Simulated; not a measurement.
# How long does r²SCAN take for C4H9O?

C4H9O (SMILES CC1CC[OH+]1) has 14 atoms, and is taken here with a charge of +1 and with spin multiplicity 1. A run at the r²SCAN-D4/def2-SVP level (115 basis functions) needed 3.9 s, on 2 threads of an AMD EPYC (Zen 3).

Neighbour distances: C–O 1.47 to 1.51 Å, C–C 1.50 to 1.53 Å, O–H 0.98 Å, C–H 1.09 Å. Single points, run with an electronic-structure code. Each run used 2 threads of an AMD EPYC (Zen 3).
- r²SCAN-D4 (def2-SVP, 115 functions; no search from other starts): 3.9 s; energy −232.44125 hartree
- HF (STO-3G, 34 functions): 0.65 s; energy −228.52336 hartree

No cost ratio is given, since the runs differ in settings.

The r²SCAN-D4/def2-SVP run was launched with `dft run input.yaml --threads 2 --pin off --max-ram 4350MiB --events-out events.jsonl --progress --plain --runs-dir runs`.

Times are wall-clock times, each measured once on a shared host, where other jobs can slow it. The times of the program are those of a development build of December 2026. Unless noted, its times include a search for a lower state from other starts. Results belong to these settings; their convergence is not shown here.
